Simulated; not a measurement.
# The cost of calculations on C2H10AlNO

C2H10AlNO (SMILES CC[NH2+][AlH2-][OH]) has 15 atoms, and is taken here as neutral and with spin multiplicity 1. A run at the r²SCAN-D4/def2-SVP level (124 basis functions) needed 2.4 s, on 2 threads of an Arm Neoverse V2. Every run below took under ten seconds.

Neighbour distances include: Al–O 1.65 Å, Al–N 2.07 Å, C–N 1.46 Å, C–C 1.52 Å. Single points, run with an electronic-structure code. Each run used 2 threads of an Arm Neoverse V2.

| Method | Basis | Energy (hartree) | HOMO–LUMO gap (eV) | Wall time | Notes |
| --- | --- | --- | --- | --- | --- |
| r²SCAN-D4 | def2-SVP (124 functions) | −454.31400 | 6.27 | 2.4 s | no search from other starts |
| HF | STO-3G (39 functions) | −447.24784 | – | 0.16 s |  |

No cost ratio is given, since the runs differ in settings.

The r²SCAN-D4/def2-SVP run was launched with `dft run input.yaml --threads 2 --pin off --max-ram 5220MiB --events-out events.jsonl --progress --plain --runs-dir runs`.

Each time is the wall time of a single run on a host shared with other jobs, which makes it rough. The times of the program are those of a development build of December 2026. Unless noted, its times include a search for a lower state from other starts. Results belong to these settings; their convergence is not shown here.
